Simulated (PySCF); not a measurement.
# The cost of calculations on C6H8F2O

C6H8F2O (SMILES FC(F)COC1=CCC1) has 17 atoms, and is taken here as neutral and with spin multiplicity 1. An NMR calculation at the PBE0/pcSseg-1 level (193 basis functions) finished in 21 s in PySCF, on 1 thread of an Intel Xeon 6975P-C (Granite Rapids). Every run below took under a minute.

Neighbour distances: C–F 1.35 Å, C–O 1.36 to 1.41 Å, C–C 1.33 to 1.55 Å, C–H 1.07 to 1.10 Å. NMR calculations, run with PySCF 2.14.0 (with in-house routines). Settings: density fitting.
- PBE0 (pcSseg-1, 193 functions; also field gradients): 21 s on 1 thread of an Intel Xeon 6975P-C (Granite Rapids); mean C shielding 101.3 ppm, mean H shielding 28.04 ppm, HOMO–LUMO gap 7.40 eV
- ωB97X (IGLO-II, 246 functions): 37 s on 1 thread of an Arm Neoverse V1; mean C shielding 106.8 ppm, mean H shielding 28.68 ppm, HOMO–LUMO gap 11.84 eV

No ratio is drawn from the two times, since the runs differ in hardware and settings.

Each time is the wall time of a single run on a shared host, where other jobs can slow it. The results hold for the settings shown, and need not be converged.
